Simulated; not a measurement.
# C3H8BN at 5 levels of theory: results, times and hardware

C3H8BN (SMILES BN1CCC1) has 13 atoms, and is taken here as neutral and with spin multiplicity 1. A geometry optimisation at the B3LYP-D4/def2-TZVPP level (267 basis functions) took 1.8 min, on 4 threads of an AMD EPYC (Zen 3). Every run below took under five minutes.

Neighbour distances at the start include: C–N 1.48 Å, B–N 1.39 Å, C–C 1.55 Å, C–H 1.11 Å. Geometry optimisations, run with an electronic-structure code.
- LDA (def2-SVP, 110 functions): 7.2 s on 4 threads of an Arm Neoverse V1; energy −196.72270 hartree, dipole 2.68 D
- r²SCAN-D4 (def2-TZVPP, 267 functions): 81 s on 4 threads of an AMD EPYC (Zen 3); energy −198.67311 hartree, dipole 2.46 D
- HF (6-31G*, 91 functions): 6.5 s on 4 threads of an Arm Neoverse V1; energy −197.38595 hartree, dipole 2.20 D
- B3LYP-D4 (def2-TZVPP, 267 functions): 1.8 min on 4 threads of an AMD EPYC (Zen 3); energy −198.82516 hartree, dipole 2.41 D
- PBE0-D4 (def2-TZVPP, 267 functions): 84 s on 4 threads of an AMD EPYC (Zen 3); energy −198.55903 hartree, dipole 2.39 D

No ratio to LDA/def2-SVP is drawn for r²SCAN-D4/def2-TZVPP, B3LYP-D4/def2-TZVPP or PBE0-D4/def2-TZVPP, since the runs differ in hardware and settings.

The B3LYP-D4/def2-TZVPP run was launched with `dft run input.yaml --threads 4 --pin off --max-ram 10240MiB --backend cpu --events-out ev --progress --plain --runs-dir out`.

Times are wall-clock times, each measured once on a host shared with other jobs, which makes it rough. The program was a development build of December 2026, and later builds may differ in speed. Unless noted, its times include a search for a lower state from other starts. Results belong to these settings; their convergence is not shown here.
